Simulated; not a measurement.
How long does HSE06 take for Mo18HTe35?

The system is a supercell of composition Mo18HTe35 with a charge of +1 per cell. A run at the HSE06 level (54 atoms, 1×1×1 shifted k mesh) needed 35 s, on one NVIDIA H100 GPU and 2 threads of an AMD EPYC 7R13 (Zen 3), building on an earlier run. Every run below took under a minute.

Cell: 54 atoms, edges of 10.419, 10.419 and 13.773 Å, angles of 90°, 90° and 120°, 23.98 Å³ per atom. Single points with forces, computed with an electronic-structure code. Settings: a 1×1×1 shifted k mesh; no spin polarisation. Each run used one NVIDIA H100 GPU and 2 threads of an AMD EPYC 7R13 (Zen 3).

Method  Basis                         Gap (eV)  Largest force (eV/Å)  Wall time  Notes
PBE     PAW (an earlier set), 550 eV  0.60      0.010                 4.5 s
r²SCAN  PAW (an earlier set), 500 eV  0.73      0.321                 5.2 s
HSE06   PAW (an earlier set), 420 eV  1.12      0.572                 35 s       started from an earlier run; also populations and analysis of states

No ratio to PBE is drawn for r²SCAN or HSE06, since the runs differ in settings.

Times are wall-clock times, each measured once on a shared host, where other jobs can slow it. Other jobs may have used the GPU too. The program was a development build of December 2026, and later builds may differ in speed. Gaps lie between the cell's highest filled and lowest empty level on the k mesh. Results belong to these settings; their convergence is not shown here.
